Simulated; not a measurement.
# Timings for SiH2OF: PBE, CCSD(T) and more

SiH2OF has 5 atoms, and is taken here with a charge of −1 and with spin multiplicity 1. A run at the CCSD(T)/def2-TZVPPD level (162 basis functions) finished in 80 s, on 2 threads of an Intel Xeon Platinum 8259CL (Cascade Lake). Every run below took under five minutes.

Neighbour distances: Si–F 1.68 Å, O–H 0.96 to 1.00 Å. No bond of normal length joins H2O and SiF, which come within 2.53 Å. Single points, computed with an electronic-structure code. Settings: def2-TZVPPD (162 functions). Hardware for each run: 2 threads of an Intel Xeon Platinum 8259CL (Cascade Lake).

| Method | Energy (hartree) | Correlation energy (hartree) | HOMO–LUMO gap (eV) | Wall time | Notes |
| --- | --- | --- | --- | --- | --- |
| PBE-D4 | −465.53521 | – | – | 2.6 s |  |
| r²SCAN-D4 | −465.73649 | – | – | 3.9 s |  |
| B3LYP-D4 | −465.88232 | – | – | 3.2 s |  |
| PBE0-D4 | −465.55062 | – | 1.40 | 3.0 s |  |
| ωB97M-V | −465.78231 | – | – | 14 s |  |
| CCSD(T) | −465.13147 | −0.67547 | – | 80 s | 7 frozen orbitals |

On like hardware and at like settings, r²SCAN-D4 took about 1.5 times as long as PBE-D4, ωB97M-V about 5.4 times and CCSD(T) about 30 times. The highest filled level lies above zero in at least one run, where the extra charge is then held only by the finite basis.

The CCSD(T) run was launched with `dft run in.yaml --threads 2 --pin off --events-out ev --progress --plain --max-ram 4352MiB`.

Each time is the wall time of a single run on a host shared with other jobs, which makes it rough. The program was a development build of December 2026, and later builds may differ in speed. Unless noted, its times include a search for a lower state from other starts. The results hold for the settings shown, and need not be converged.
